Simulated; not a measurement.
# C2H5NS: results and run times by method

C2H5NS has 9 atoms, and is taken here as neutral and with spin multiplicity 1. A run at the CCSD(T)/def2-TZVPP level (205 basis functions) needed 49 s, on 4 threads of an Arm Neoverse V1. Every run below took under a minute.

Neighbour distances include: C–S 1.78 Å, C–N 1.26 Å, C–C 1.49 Å, S–H 1.34 Å. The geometry need not be a minimum. Single points, run with an electronic-structure code. Each one ran with 4 threads of an Arm Neoverse V1.

| Method | Basis | Energy (hartree) | Correlation energy (hartree) | HOMO–LUMO gap (eV) | Wall time | Notes |
| --- | --- | --- | --- | --- | --- | --- |
| LDA | def2-TZVPP (205 functions) | −529.66198 | – | – | 0.80 s |  |
| PBE-D4 | def2-TZVPP (205 functions) | −531.88538 | – | – | 1.3 s |  |
| B97M-V | def2-TZVPP (205 functions) | −532.11267 | – | – | 6.5 s |  |
| r²SCAN-D4 | def2-TZVPP (205 functions) | −532.11600 | – | – | 3.0 s |  |
| HF | STO-3G (29 functions) | −524.59426 | – | – | 0.10 s |  |
| B3LYP-D4 | def2-TZVPP (205 functions) | −532.25291 | – | – | 1.7 s |  |
| PBE0-D4 | def2-TZVPP (205 functions) | −531.92573 | – | 7.25 | 1.9 s |  |
| ωB97M-V | def2-TZVPP (205 functions) | −532.13590 | – | – | 5.0 s |  |
| B2PLYP | def2-TZVPP (205 functions) | −531.97651 | – | – | 3.5 s | 8 frozen orbitals |
| MP2 | def2-QZVPP (391 functions) | −531.46380 | −0.76791 | – | 14 s | 8 frozen orbitals |
| RPA@PBE | def2-TZVPP (205 functions) | −531.81102 | −1.17940 | – | 4.0 s | 8 frozen orbitals |
| CCSD(T) | def2-TZVPP (205 functions) | −531.46677 | −0.78843 | – | 49 s | 8 frozen orbitals |

On like hardware and at like settings, B2PLYP/def2-TZVPP took about 2.7 times as long as PBE-D4/def2-TZVPP, RPA@PBE/def2-TZVPP about 3.1 times and CCSD(T)/def2-TZVPP about 38 times. No ratio to PBE-D4/def2-TZVPP is drawn for MP2/def2-QZVPP, since the runs differ in settings.

The CCSD(T)/def2-TZVPP run was launched with `dft run in.yaml --threads 4 --pin off --events-out ev --progress --plain --max-ram 9574MiB`.

Times are wall-clock times, each measured once on a shared host, where other jobs can slow it. The times of the program are those of a development build of December 2026. Unless noted, its times include a search for a lower state from other starts. The results hold for the settings shown, and need not be converged.
